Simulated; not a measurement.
How long does PBE0 take for GePH7O?

GePH7O has 10 atoms, and is taken here as neutral and with spin multiplicity 1. A geometry optimisation at the PBE0/def2-SVP level (99 basis functions) finished in 27 s, on 2 threads of an Arm Neoverse N1. Every run below took under a minute.

Neighbour distances at the start: Ge–P 2.29 Å, Ge–H 1.54 to 1.55 Å, P–H 1.43 Å, O–H 0.96 to 0.98 Å. No bond of normal length joins GePH5 and H2O, which come within 2.62 Å. Geometry optimisation, computed with an electronic-structure code. Settings: def2-SVP (99 functions). PBE0 took 27 s on 2 threads of an Arm Neoverse N1. Result: energy −2496.87016 hartree, dipole 1.54 D.

Neighbour distances at the start: Ge–P 2.29 Å, Ge–H 1.55 to 1.56 Å, P–H 1.44 Å, O–H 0.98 to 0.99 Å. No bond of normal length joins GePH5 and H2O, which come within 2.62 Å. Geometry optimisation, run with an electronic-structure code. Settings: def2-SVP (99 functions). PBE took 12 s on 2 threads of an AMD EPYC 7R43 (Zen 3). Result: energy −2496.77496 hartree, dipole 1.58 D.

The PBE0 run was launched with:
    dft run input.yaml --threads 2 --pin off --max-ram 3072MiB --backend cpu --events-out ev --progress --plain --runs-dir out

Times are wall-clock times, each measured once on a shared host, where other jobs can slow it. The program was a development build of December 2026, and later builds may differ in speed. Unless noted, its times include a search for a lower state from other starts. Results belong to these settings; their convergence is not shown here.
